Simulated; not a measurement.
What r²SCAN and CCSD(T) cost for C5H3NOS

C5H3NOS (SMILES C#CC1=NSC(=O)C1) has 11 atoms, and is taken here as neutral and with spin multiplicity 1. A run at the CCSD(T)/def2-SVP level (131 basis functions) took 56 s, on 2 threads of an Intel Xeon at 2.5 GHz (Skylake/Cascade Lake). Every run below took under a minute.

Neighbour distances include: N–S 1.71 Å, C–S 1.84 Å, C–O 1.21 Å, C–N 1.31 Å. Single points, run with an electronic-structure code. Each one ran with 2 threads of an Intel Xeon at 2.5 GHz (Skylake/Cascade Lake).

Method   Basis                       Energy (hartree)  Correlation energy (hartree)  Wall time  Notes
MP2      def2-TZVPP (301 functions)  −719.32772        −1.36671                      38 s       12 frozen orbitals
CCSD(T)  def2-SVP (131 functions)    −718.64331        −1.19663                      56 s       12 frozen orbitals

No cost ratio is given, since the runs differ in settings.

Another geometry was used too. Neighbour distances include: N–S 1.65 Å, C–S 1.80 Å, C–O 1.19 Å, C–N 1.28 Å. Single point, computed with an electronic-structure code. Settings: def2-SVP (131 functions); no search from other starts. r²SCAN-D4 took 5.7 s on 2 threads of an Intel Xeon at 2.5 GHz (Skylake/Cascade Lake). Result: energy −719.84307 hartree, HOMO–LUMO gap 3.59 eV.

The CCSD(T)/def2-SVP run was launched with:
    dft run input.yaml --threads 2 --pin off --max-ram 5220MiB --events-out events.jsonl --progress --plain --runs-dir runs

Times are wall-clock times, each measured once on a shared host, where other jobs can slow it. The program was a development build of December 2026, and later builds may differ in speed. Unless noted, its times include a search for a lower state from other starts. Results belong to these settings; their convergence is not shown here.
